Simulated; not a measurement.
# Timings for PaSmO4: LDA and r²SCAN

The system is a crystal of composition PaSmO4. A run at the r²SCAN+U level (6 atoms, 5×5×4 k mesh) finished in 14 s, on 8 threads of an Arm Neoverse V2. Every run below took under a minute.

Cell: 6 atoms, space group P4/mmm, edges of 3.758, 3.758 and 5.383 Å, angles of 90°, 12.67 Å³ per atom. Single point with forces, stress and populations, run with an electronic-structure code. Settings: plane waves to 420 eV with PAW; a 5×5×4 k mesh; spin-polarised. LDA took 5.5 s on 4 threads of an Arm Neoverse V1. Result: no gap, pressure 0.0 GPa, net moment 5.00 μB.

Another cell: 6 atoms, edges of 3.801, 3.832 and 5.474 Å, angles of 90°, 13.29 Å³ per atom. Single point with forces, stress and populations, run with an electronic-structure code. Settings: plane waves to 500 eV with PAW; a 5×5×4 k mesh; spin-polarised. r²SCAN+U (U = 1 eV on Sm) took 14 s on 8 threads of an Arm Neoverse V2. Result: gap 1.50 eV, pressure 0.0 GPa, net moment 5.00 μB.

The r²SCAN+U run was launched with `dft run input.yaml --threads 8 --pin off --max-ram 12288MiB --backend cpu --events-out ev --progress --plain --runs-dir out`.

Times are wall-clock times, each measured once on a shared host, where other jobs can slow it. The program was a development build of December 2026, and later builds may differ in speed. Gaps are read on the k mesh, which can miss the band edges. Some runs may not have reached the lowest state. Results belong to these settings; their convergence is not shown here.
